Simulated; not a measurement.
# C2H12B2P2: results and run times by method

C2H12B2P2 (SMILES C[BH-]1[PH2+][BH-](C)[PH2+]1) has 18 atoms, and is taken here as neutral and with spin multiplicity 1. A run at the CCSD(T)/def2-SVP level (152 basis functions) took 23 s, on 4 threads of an Arm Neoverse V1.

Neighbour distances include: B–P 2.01 Å, B–C 1.60 Å, P–H 1.42 Å, C–H 1.10 Å. Single points, computed with an electronic-structure code. Each one ran with 4 threads of an Arm Neoverse V1.
- MP2 (def2-TZVPP, 376 functions; 14 frozen orbitals): 10 s; energy −814.55805 hartree, correlation energy −0.92188 hartree
- CCSD(T) (def2-SVP, 152 functions; 14 frozen orbitals): 23 s; energy −814.12913 hartree, correlation energy −0.86564 hartree

No ratio is drawn from the two times, since the runs differ in settings.

Another geometry was used too. Neighbour distances include: B–P 1.98 Å, B–C 1.62 Å, P–H 1.39 Å, C–H 1.09 Å. Single point, run with an electronic-structure code. Settings: def2-SVP (152 functions); no search from other starts. r²SCAN-D4 took 2.1 s on 4 threads of an Arm Neoverse V1. Result: energy −815.40886 hartree.

The CCSD(T)/def2-SVP run was launched with `dft run input.yaml --threads 4 --pin off --max-ram 7830MiB --events-out events.jsonl --progress --plain --runs-dir runs`.

Times are wall-clock times, each measured once on a shared host, where other jobs can slow it. The times of the program are those of a development build of December 2026. Unless noted, its times include a search for a lower state from other starts. Results belong to these settings; their convergence is not shown here.
